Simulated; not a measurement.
# What HF and r²SCAN cost for GaGeNH3F

GaGeNH3F has 7 atoms, and is taken here as neutral and with spin multiplicity 1. A run at the r²SCAN-D4/def2-SVP level (107 basis functions) needed 1.0 s, on 2 threads of an Intel Xeon 6975P-C (Granite Rapids).

Neighbour distances include: Ga–Ge 2.85 Å, Ga–F 1.75 Å, Ge–N 1.69 Å, Ga–N 2.07 Å. Single points, computed with an electronic-structure code. Each run used 2 threads of an Intel Xeon 6975P-C (Granite Rapids).

| Method | Basis | Energy (hartree) | HOMO–LUMO gap (eV) | Wall time | Notes |
| --- | --- | --- | --- | --- | --- |
| r²SCAN-D4 | def2-SVP (107 functions) | −4157.57491 | 3.80 | 1.0 s | no search from other starts |
| HF | STO-3G (49 functions) | −4106.14003 | – | 0.24 s |  |

No cost ratio is given, since the runs differ in settings.

The r²SCAN-D4/def2-SVP run was launched with `dft run input.yaml --threads 2 --pin off --max-ram 4350MiB --events-out events.jsonl --progress --plain --runs-dir runs`.

Times are wall-clock times, each measured once on a host shared with other jobs, which makes it rough. The program was a development build of December 2026, and later builds may differ in speed. Unless noted, its times include a search for a lower state from other starts. The results hold for the settings shown, and need not be converged.
